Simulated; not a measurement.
CH4BrGeNSi: results and run times by method

CH4BrGeNSi (SMILES N#[C][GeH2][SiH2]Br) has 9 atoms, and is taken here as neutral and with spin multiplicity 1. A run at the CCSD(T)/def2-SVP level (130 basis functions) finished in 28 s, on 2 threads of an Intel Xeon Platinum 8259CL (Cascade Lake).

Neighbour distances include: Si–Br 2.22 Å, Ge–Si 2.38 Å, Ge–C 1.93 Å, C–N 1.16 Å. Single points, computed with an electronic-structure code. Each one ran with 2 threads of an Intel Xeon Platinum 8259CL (Cascade Lake).

Method   Basis                       Energy (hartree)  Correlation energy (hartree)  Wall time  Notes
MP2      def2-TZVPP (256 functions)  −5032.44287       −0.98668                      12 s       25 frozen orbitals
CCSD(T)  def2-SVP (130 functions)    −5031.54886       −0.88860                      28 s       25 frozen orbitals

No cost ratio is given, since the runs differ in settings.

Another geometry was used too. Neighbour distances include: Si–Br 2.21 Å, Ge–Si 2.34 Å, Ge–C 1.91 Å, C–N 1.15 Å. Single point, computed with an electronic-structure code. Settings: def2-SVP (130 functions); no search from other starts. r²SCAN-D4 took 2.6 s on 2 threads of an Intel Xeon Platinum 8259CL (Cascade Lake). Result: energy −5035.10956 hartree, HOMO–LUMO gap 5.83 eV.

The CCSD(T)/def2-SVP run was launched with:
    dft run input.yaml --threads 2 --pin off --max-ram 5220MiB --events-out events.jsonl --progress --plain --runs-dir runs

Times are wall-clock times, each measured once on a host shared with other jobs, which makes it rough. The program was a development build of December 2026, and later builds may differ in speed. Unless noted, its times include a search for a lower state from other starts. The results hold for the settings shown, and need not be converged.
